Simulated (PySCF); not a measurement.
# C7H5F2N: results and run times by method

C7H5F2N (SMILES C#CCn1cc(F)cc1F) has 15 atoms, and is taken here as neutral and with spin multiplicity 1. An NMR calculation at the PBE0/pcSseg-1 level (195 basis functions) needed 40 s in PySCF, on 1 thread of an Intel Xeon Platinum 8375C (Ice Lake).

Neighbour distances: C–F 1.34 Å, C–N 1.35 to 1.45 Å, C–C 1.20 to 1.45 Å, C–H 1.05 to 1.10 Å. NMR calculations with field gradients, run with PySCF 2.14.0 (with in-house routines). Settings: pcSseg-1 (195 functions); density fitting. Each run used 1 thread of an Intel Xeon Platinum 8375C (Ice Lake).

| Method | Mean C shielding (ppm) | Mean H shielding (ppm) | HOMO–LUMO gap (eV) | Wall time | Notes |
| --- | --- | --- | --- | --- | --- |
| KT2 | 93.3 | 27.06 | 4.49 | 50 s | also a triplet excitation |
| PBE0 | 88.2 | 27.18 | 6.63 | 40 s | also fields on a grid |

No cost ratio is given, since the runs differ in settings.

Each time is the wall time of a single run on a host shared with other jobs, which makes it rough. The results hold for the settings shown, and need not be converged.
